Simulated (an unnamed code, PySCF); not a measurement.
# How long does CCSD(T) take for Si3PH9O?

Si3PH9O (SMILES [SiH3][SiH2]O[SiH2]P) has 14 atoms, and is taken here as neutral and with spin multiplicity 1. A run at the CCSD(T)/def2-SVP level (131 basis functions) finished in 10 s in the unnamed code, on 4 threads of an Arm Neoverse V1.

Neighbour distances include: Si–P 2.27 Å, Si–Si 2.35 Å, Si–O 1.66 to 1.67 Å, P–H 1.43 Å. NMR calculations, computed with PySCF 2.14.0 (with in-house routines). Settings: pcSseg-1 (158 functions); density fitting.

| Method | Mean H shielding (ppm) | HOMO–LUMO gap (eV) |
| --- | --- | --- |
| OPBE | 27.12 | 5.27 |
| PBE | 27.04 | 5.09 |
| B3LYP | 27.46 | 6.69 |
| PBE0 | 27.25 | 7.07 |

Neighbour distances include: Si–P 2.27 Å, Si–Si 2.35 Å, Si–O 1.66 to 1.67 Å, P–H 1.43 Å. Single points, run with the unnamed code. Each run used 4 threads of an Arm Neoverse V1.

| Method | Basis | Energy (hartree) | Correlation energy (hartree) | Wall time | Notes |
| --- | --- | --- | --- | --- | --- |
| MP2 | def2-TZVPP (325 functions) | −1288.57343 | −0.76795 | 7.5 s | 21 frozen orbitals |
| CCSD(T) | def2-SVP (131 functions) | −1287.97727 | −0.70388 | 10 s | 21 frozen orbitals |

No cost ratio is given, since the runs differ in settings.

Another geometry was used too. Neighbour distances include: Si–P 2.23 Å, Si–Si 2.30 Å, Si–O 1.61 to 1.63 Å, P–H 1.38 to 1.39 Å. Single point, run with the unnamed code. Settings: def2-SVP (131 functions); no search from other starts. r²SCAN-D4 took 1.9 s on 4 threads of an Arm Neoverse V1. Result: energy −1289.93644 hartree.

The CCSD(T)/def2-SVP run was launched with `dft run input.yaml --threads 4 --pin off --max-ram 7830MiB --events-out events.jsonl --progress --plain --runs-dir runs`.

Times are wall-clock times, each measured once on a host shared with other jobs, which makes it rough. The times of the unnamed code are those of a development build of December 2026. Unless noted, its times include a search for a lower state from other starts. The results hold for the settings shown, and need not be converged.
